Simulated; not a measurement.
# How long does B3LYP take for AlSn28H36?

AlSn28H36 has 65 atoms, and is taken here with a charge of −1 and with spin multiplicity 1. A run at the B3LYP-D4/def2-SVP level (926 basis functions) took 13 s, on one NVIDIA H100 GPU and 11 threads of an AMD EPYC 7R13 (Zen 3), building on an earlier run. Every run below took under a minute.

Neighbour distances: Sn–Sn 2.81 to 2.86 Å, Al–Sn 2.67 to 2.76 Å, Sn–H 1.73 to 1.75 Å, Al–H 1.61 Å. Single points, run with an electronic-structure code. Settings: def2-SVP (926 functions); no search from other starts; density fitting; core potential. Each one ran with one NVIDIA H100 GPU and 11 threads of an AMD EPYC 7R13 (Zen 3).
- PBE-D4 (started from an earlier run): 8.0 s; energy −6265.00143 hartree, HOMO–LUMO gap 1.19 eV
- B3LYP-D4 (started from an earlier run): 13 s; energy −6267.39697 hartree, HOMO–LUMO gap 2.14 eV
- PBE0-D4: 14 s; energy −6265.36055 hartree, HOMO–LUMO gap 2.56 eV

No ratio to PBE-D4 is drawn for B3LYP-D4 or PBE0-D4, because of different settings or a start from an earlier run.

The B3LYP-D4 run was launched with `dft run in.yaml --threads 11 --pin off --events-out ev --progress --plain --max-ram 174080MiB --backend cuda --devices 0, --max-vram 75GiB`.

Times are wall-clock times, each measured once on a host shared with other jobs, which makes it rough. The times of the program are those of a development build of December 2026. Results belong to these settings; their convergence is not shown here.
